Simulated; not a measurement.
# Timings for CH7GeOSi: HF and r²SCAN

CH7GeOSi (SMILES [CH3][GeH+][O][SiH3]) has 11 atoms, and is taken here with a charge of +1 and with spin multiplicity 1. A run at the r²SCAN-D4/def2-SVP level (113 basis functions) finished in 2.5 s, on 2 threads of an Intel Xeon Platinum 8259CL (Cascade Lake). Every run below took under ten seconds.

Neighbour distances include: Ge–O 1.64 Å, Ge–C 1.98 Å, Si–O 1.74 Å, Ge–H 1.53 Å. Single points, computed with an electronic-structure code. Hardware for each run: 2 threads of an Intel Xeon Platinum 8259CL (Cascade Lake).

| Method | Basis | Energy (hartree) | HOMO–LUMO gap (eV) | Wall time | Notes |
| --- | --- | --- | --- | --- | --- |
| r²SCAN-D4 | def2-SVP (113 functions) | −2483.25355 | 4.14 | 2.5 s | no search from other starts |
| HF | STO-3G (44 functions) | −2452.55797 | – | 0.46 s |  |

No ratio is drawn from the two times, since the runs differ in settings.

The r²SCAN-D4/def2-SVP run was launched with `dft run input.yaml --threads 2 --pin off --max-ram 4350MiB --events-out events.jsonl --progress --plain --runs-dir runs`.

Times are wall-clock times, each measured once on a shared host, where other jobs can slow it. The times of the program are those of a development build of December 2026. Unless noted, its times include a search for a lower state from other starts. Results belong to these settings; their convergence is not shown here.
